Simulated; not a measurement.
What HF and r²SCAN cost for GePNH5

GePNH5 has 8 atoms, and is taken here as neutral and with spin multiplicity 2. A run at the r²SCAN-D4/def2-SVP level (89 basis functions) needed 1.3 s, on 2 threads of an Intel Xeon 6975P-C (Granite Rapids).

Neighbour distances: Ge–P 2.45 Å, Ge–N 1.67 Å, P–H 1.39 to 1.40 Å, N–H 1.00 Å. No bond of normal length joins GePNH3, H and H, which come within 0.79 Å. Single points, run with an electronic-structure code. Settings: unrestricted. Each run used 2 threads of an Intel Xeon 6975P-C (Granite Rapids).

Method     Basis                    Energy (hartree)  Wall time  Notes
r²SCAN-D4  def2-SVP (89 functions)  −2475.54863       1.3 s      no search from other starts
HF         STO-3G (37 functions)    −2445.20308       0.40 s

No ratio is drawn from the two times, since the runs differ in settings.

The r²SCAN-D4/def2-SVP run was launched with:
    dft run input.yaml --threads 2 --pin off --max-ram 4350MiB --events-out events.jsonl --progress --plain --runs-dir runs

Times are wall-clock times, each measured once on a shared host, where other jobs can slow it. The program was a development build of December 2026, and later builds may differ in speed. Unless noted, its times include a search for a lower state from other starts. Results belong to these settings; their convergence is not shown here.
